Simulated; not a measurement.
# What HF and r²SCAN cost for C5H5NSSe

C5H5NSSe (SMILES C=Nc1ccc([SeH])s1) has 13 atoms, and is taken here as neutral and with spin multiplicity 1. A run at the r²SCAN-D4/def2-SVP level (159 basis functions) finished in 2.1 s, on 4 threads of an Arm Neoverse V2.

Neighbour distances include: C–Se 1.89 Å, C–S 1.73 to 1.75 Å, C–N 1.26 to 1.36 Å, C–C 1.37 to 1.40 Å. Single points, computed with an electronic-structure code. Hardware for each run: 4 threads of an Arm Neoverse V2.

| Method | Basis | Energy (hartree) | Wall time | Notes |
| --- | --- | --- | --- | --- |
| r²SCAN-D4 | def2-SVP (159 functions) | −3047.21877 | 2.1 s | no search from other starts |
| HF | STO-3G (62 functions) | −3010.33240 | 0.30 s |  |

No cost ratio is given, since the runs differ in settings.

The r²SCAN-D4/def2-SVP run was launched with `dft run input.yaml --threads 4 --pin off --max-ram 7830MiB --events-out events.jsonl --progress --plain --runs-dir runs`.

Each time is the wall time of a single run on a shared host, where other jobs can slow it. The program was a development build of December 2026, and later builds may differ in speed. Unless noted, its times include a search for a lower state from other starts. The results hold for the settings shown, and need not be converged.
